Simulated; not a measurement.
# GePNH6F: results and run times by method

GePNH6F (SMILES [NH3+][Ge-]([F])[PH3+]) has 10 atoms, and is taken here with a charge of +1 and with spin multiplicity 3, which need not be its ground state. A run at the PBE0/def2-TZVPD level (228 basis functions) needed 11 s, on 2 threads of an Intel Xeon 6975P-C (Granite Rapids). Every run below took under a minute.

Neighbour distances include: Ge–P 2.65 Å, Ge–F 1.76 Å, Ge–N 2.17 Å, P–H 1.42 Å. Single point, computed with an electronic-structure code. Settings: def2-TZVPD (228 functions); unrestricted. PBE0 took 11 s on 2 threads of an Intel Xeon 6975P-C (Granite Rapids). Result: energy −2575.75534 hartree.

Another geometry was used too. Neighbour distances include: Ge–P 2.71 Å, Ge–F 1.78 Å, Ge–N 2.25 Å, P–H 1.38 Å. Single point, run with an electronic-structure code. Settings: def2-SVP (108 functions); unrestricted; no search from other starts. r²SCAN-D4 took 2.1 s on 2 threads of an Intel Xeon 6975P-C (Granite Rapids). Result: energy −2575.62460 hartree.

The PBE0/def2-TZVPD run was launched with `dft run input.yaml --threads 2 --pin off --max-ram 4350MiB --events-out events.jsonl --progress --plain --runs-dir runs`.

Times are wall-clock times, each measured once on a host shared with other jobs, which makes it rough. The program was a development build of December 2026, and later builds may differ in speed. Unless noted, its times include a search for a lower state from other starts. Results belong to these settings; their convergence is not shown here.
